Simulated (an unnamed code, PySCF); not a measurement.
# BPH3OCl: results and run times by method

BPH3OCl (SMILES OB(P)Cl) has 7 atoms, and is taken here as neutral and with spin multiplicity 1. A run at the MP2/jun-cc-pV(D+d)Z level (105 basis functions) took 69 s in PySCF, on 1 thread of an Arm Neoverse V2.

Neighbour distances at the start include: B–Cl 1.81 Å, B–P 1.90 Å, B–O 1.41 Å, P–H 1.48 to 1.49 Å. Geometry optimisation, computed with the unnamed code. Settings: def2-mTZVP (96 functions), PBE. Result: energy −903.10244 hartree, dipole 1.42 D.

Another geometry was used too. Neighbour distances include: B–Cl 1.80 Å, B–P 1.94 Å, B–O 1.34 Å, P–H 1.41 Å. Single point, computed with PySCF 2.14.0. Settings: jun-cc-pV(D+d)Z (105 functions); unrestricted; density fitting. MP2 (12 frozen orbitals) took 69 s on 1 thread of an Arm Neoverse V2. Result: energy −902.19097 hartree, correlation energy −0.53388 hartree.

The MP2/jun-cc-pV(D+d)Z run was launched with `OMP_NUM_THREADS=1 python input.py`.

Each time is the wall time of a single run on a shared host, where other jobs can slow it. The unnamed code was a development build of December 2026. Results belong to these settings; their convergence is not shown here.
